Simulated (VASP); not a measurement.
# LiCrGe2: results and run times by method

The system is a crystal of composition LiCrGe2. A run at the r²SCAN level (4 atoms, 10×10×10 k mesh) took 11 min in VASP, with 1 MPI rank on an Intel Xeon.

Cell: 4 atoms, space group R-3m, edges of 3.349, 3.349 and 5.881 Å, angles of 106.5°, 90° and 120°, 13.49 Å³ per atom. Single points with forces and stress, computed with VASP 6.6.1. Settings: no spin polarisation. Each one ran with 1 MPI rank on an Intel Xeon.
- RPBE (plane waves to 750 eV with PAW (Cr_pv, Ge_d, Li_sv); 7×7×7 mesh): 72 s; no gap, pressure 28.8 GPa, largest force 1.507 eV/Å
- r²SCAN (plane waves to 830 eV with PAW (Cr_pv, Ge_d, Li_sv); 10×10×10 mesh): 11 min; no gap, pressure 23.9 GPa, largest force 1.108 eV/Å

No ratio is drawn from the two times, since the runs differ in settings. The forces show that the atoms are well away from equilibrium. The time of r²SCAN includes a first step with PBE, which took 3.1 min.

Each step of the r²SCAN run was launched with `mpirun -np 1 vasp_std > vasp.out`.

Times are wall-clock times, each measured once on a host shared with other jobs, which makes it rough. Results belong to these settings; their convergence is not shown here.
